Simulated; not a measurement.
# C3H8N at 4 levels of theory: results, times and hardware

C3H8N (SMILES CC[CH]N) has 12 atoms, and is taken here as neutral and with spin multiplicity 2. A run at the CCSD(T)/def2-SVP level (96 basis functions) took 13 s, on 2 threads of an Intel Xeon 6975P-C (Granite Rapids). Every run below took under a minute.

Neighbour distances: C–N 1.40 Å, C–C 1.49 to 1.53 Å, N–H 1.02 Å, C–H 1.10 to 1.11 Å. Single points, computed with an electronic-structure code. Settings: unrestricted. Each one ran with 2 threads of an Intel Xeon 6975P-C (Granite Rapids).

| Method | Basis | Energy (hartree) | Correlation energy (hartree) | Dipole (D) | Wall time | Notes |
| --- | --- | --- | --- | --- | --- | --- |
| PBE0 | def2-TZVPD (220 functions) | −173.68767 | – | 0.92 | 4.8 s | also forces |
| MP2 | def2-TZVPP (236 functions) | −173.45103 | −0.71567 | – | 3.9 s | 4 frozen orbitals |
| CCSD(T) | def2-SVP (96 functions) | −173.19506 | −0.65330 | – | 13 s | 4 frozen orbitals |

No ratio to PBE0/def2-TZVPD is drawn for MP2/def2-TZVPP or CCSD(T)/def2-SVP, since the runs differ in settings.

Another geometry was used too. Neighbour distances: C–N 1.40 Å, C–C 1.48 to 1.54 Å, N–H 1.01 Å, C–H 1.07 to 1.09 Å. Single point, computed with an electronic-structure code. Settings: def2-SVP (96 functions); unrestricted; no search from other starts. r²SCAN-D4 took 1.7 s on 2 threads of an Intel Xeon 6975P-C (Granite Rapids). Result: energy −173.59247 hartree.

The CCSD(T)/def2-SVP run was launched with `dft run input.yaml --threads 2 --pin off --max-ram 4350MiB --events-out events.jsonl --progress --plain --runs-dir runs`.

Each time is the wall time of a single run on a shared host, where other jobs can slow it. The times of the program are those of a development build of December 2026. Unless noted, its times include a search for a lower state from other starts. Results belong to these settings; their convergence is not shown here.
